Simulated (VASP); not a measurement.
# The cost of calculations on Bi

The system is a crystal of composition Bi. A run at the HSE06 level (1 atom, 8×8×8 k mesh) finished in 70 min in VASP, with 1 MPI rank on an Intel Xeon Platinum 8375C (Ice Lake).

Cell: 1 atom, space group Fm-3m, edges of 3.547 Å, angles of 60°, 31.56 Å³ per atom. Single points, computed with VASP 6.6.1. Settings: no spin polarisation.

| Method | Basis | k mesh | Gap (eV) | Pressure (GPa) | Wall time | Hardware | Notes |
| --- | --- | --- | --- | --- | --- | --- | --- |
| PBE | PAW (Bi_d), 520 eV | 6×6×6 | none | 0.1 | 9.1 s | 1 MPI rank, Intel Xeon 6975P-C (Granite Rapids) |  |
| r²SCAN | PAW (Bi_d), 550 eV | 14×14×14 | none | −0.4 | 1.7 min | 1 MPI rank, Intel Xeon | also fields on a grid |
| HSE06 | PAW (Bi_d), 520 eV | 8×8×8 | none | −1.2 | 70 min | 1 MPI rank, Intel Xeon Platinum 8375C (Ice Lake) |  |

No ratio to PBE is drawn for r²SCAN or HSE06, since the runs differ in hardware and settings. The times of r²SCAN and HSE06 include a first step with PBE, which took 19 s and 7.3 s.

Starting cell: 1 atom, space group Fm-3m, edges of 3.709 Å, angles of 60°, 36.09 Å³ per atom. Relaxations of cell and atoms, run with VASP 6.6.1. Settings: a 6×6×6 k mesh; no spin polarisation.

| Method | Basis | Relaxed volume (Å³/atom) | Gap (eV) | Wall time | Hardware |
| --- | --- | --- | --- | --- | --- |
| PBE | PAW (Bi_d), 600 eV | 31.63 | none | 23 s | 1 MPI rank, Intel Xeon Platinum 8488C (Sapphire Rapids) |
| r²SCAN | PAW (Bi_d), 550 eV | 31.22 | none | 3.0 min | 1 MPI rank, Intel Xeon 6975P-C (Granite Rapids) |

No ratio is drawn from the two times, since the runs differ in hardware and settings. The time of r²SCAN includes a first relaxation with PBE, which took 2.3 min.

Each step of the HSE06 run was launched with `mpirun -np 1 vasp_std > vasp.out`.

Times are wall-clock times, each measured once on a host shared with other jobs, which makes it rough. Results belong to these settings; their convergence is not shown here.
